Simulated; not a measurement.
# How long does MP2 take for C2H3F3?

C2H3F3 has 8 atoms, and is taken here with a charge of +1 and with spin multiplicity 2. A run at the MP2/def2-QZVPP level (370 basis functions) took 2.6 min, on 4 threads of an Intel Xeon Platinum 8375C (Ice Lake).

Neighbour distances: C–F 1.34 Å, C–C 1.50 Å, C–H 1.09 Å. Single points, run with an electronic-structure code. Settings: unrestricted. Each run used 4 threads of an Intel Xeon Platinum 8375C (Ice Lake).

| Method | Basis | Energy (hartree) | Correlation energy (hartree) | Wall time | Notes |
| --- | --- | --- | --- | --- | --- |
| PBE-D4 | def2-TZVPP | −376.88006 | – | 6.8 s |  |
| r²SCAN-D4 | def2-TZVPP | −377.08641 | – | 9.8 s |  |
| B3LYP-D4 | def2-TZVPP | −377.24544 | – | 5.3 s |  |
| PBE0-D4 | def2-TZVPP | −376.86534 | – | 6.2 s |  |
| ωB97M-V | def2-TZVPP | −377.12662 | – | 23 s |  |
| B2PLYP | def2-TZVPP | −377.00436 | – | 12 s | 5 frozen orbitals |
| MP2 | def2-QZVPP (370 functions) | −376.65723 | −1.16151 | 2.6 min | 5 frozen orbitals |
| CCSD(T) | def2-TZVPP | −376.60675 | −1.12781 | 2.9 min | 5 frozen orbitals |

No ratio to PBE-D4/def2-TZVPP is drawn for the higher levels, because of different settings or searches for a lower state.

The MP2/def2-QZVPP run was launched with `dft run input.yaml --threads 4 --pin off --max-ram 10240MiB --backend cpu --events-out ev --progress --plain --runs-dir out`.

Each time is the wall time of a single run on a host shared with other jobs, which makes it rough. The times of the program are those of a development build of December 2026. Unless noted, its times include a search for a lower state from other starts. Results belong to these settings; their convergence is not shown here.
